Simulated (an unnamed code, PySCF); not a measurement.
# The cost of calculations on GaHCl3F

GaHCl3F has 6 atoms, and is taken here as neutral and with spin multiplicity 1. A run at the CCSD(T)/def2-TZVPP level (219 basis functions) took 96 s in the unnamed code, on 8 threads of an Intel Xeon at 2.5 GHz.

Neighbour distances: Ga–Cl 2.12 to 2.16 Å, Ga–F 2.20 Å, F–H 0.94 Å. The geometry need not be a minimum. Single points, run with the unnamed code. Each run used 8 threads of an Intel Xeon at 2.5 GHz.

| Method | Basis | Energy (hartree) | Correlation energy (hartree) | HOMO–LUMO gap (eV) | Wall time | Notes |
| --- | --- | --- | --- | --- | --- | --- |
| LDA | def2-TZVPP (219 functions) | −3398.04757 | – | – | 1.7 s |  |
| PBE-D4 | def2-TZVPP (219 functions) | −3405.22400 | – | – | 2.3 s |  |
| B97M-V | def2-TZVPP (219 functions) | −3405.40737 | – | – | 6.5 s |  |
| r²SCAN-D4 | def2-TZVPP (219 functions) | −3406.03390 | – | – | 4.4 s |  |
| HF | STO-3G (51 functions) | −3363.44544 | – | – | 0.45 s |  |
| B3LYP-D4 | def2-TZVPP (219 functions) | −3406.27153 | – | – | 4.7 s |  |
| PBE0-D4 | def2-TZVPP (219 functions) | −3405.37567 | – | 7.81 | 4.7 s |  |
| ωB97M-V | def2-TZVPP (219 functions) | −3405.97834 | – | – | 8.5 s |  |
| PBE-QIDH | def2-TZVPP (219 functions) | −3404.77886 | – | – | 6.0 s | 25 frozen orbitals |
| MP2 | def2-QZVPP (386 functions) | −3403.50804 | −1.38022 | – | 20 s | 25 frozen orbitals |
| RPA@PBE | def2-TZVPP (219 functions) | −3403.60602 | −1.63941 | – | 6.0 s | 25 frozen orbitals |
| CCSD(T) | def2-TZVPP (219 functions) | −3403.17671 | −1.13096 | – | 96 s | 25 frozen orbitals |

On like hardware and at like settings, PBE-QIDH/def2-TZVPP took about 2.6 times as long as PBE-D4/def2-TZVPP, RPA@PBE/def2-TZVPP about 2.6 times and CCSD(T)/def2-TZVPP about 42 times. No ratio to PBE-D4/def2-TZVPP is drawn for MP2/def2-QZVPP, since the runs differ in settings.

Another geometry was used too. Neighbour distances: Ga–Cl 2.11 to 2.43 Å, Ga–F 1.85 Å, Cl–H 1.41 Å. The geometry comes from a search for a transition state. Single points, computed with PySCF 2.14.0. Settings: def2-TZVPP (219 functions); density fitting. Each one ran with 2 threads of an AMD EPYC 9R45 (Zen 5).

| Method | Energy (hartree) | HOMO–LUMO gap (eV) | Dipole (D) | Notes |
| --- | --- | --- | --- | --- |
| PBE-D4 | −3405.21052 | 5.45 | 1.28 |  |
| r²SCAN-D4 | −3406.01863 | 6.13 | 1.32 |  |
| B3LYP-D4 | −3406.25321 | 7.26 | 1.33 |  |
| PBE-QIDH | −3404.67745 | – | – | 30 frozen orbitals |

The CCSD(T)/def2-TZVPP run was launched with `dft run in.yaml --threads 8 --pin off --events-out ev --progress --plain --max-ram 19148MiB`.

Times are wall-clock times, each measured once on a host shared with other jobs, which makes it rough. The unnamed code was a development build of December 2026, and later builds may differ in speed. Unless noted, its times include a search for a lower state from other starts. Results belong to these settings; their convergence is not shown here.
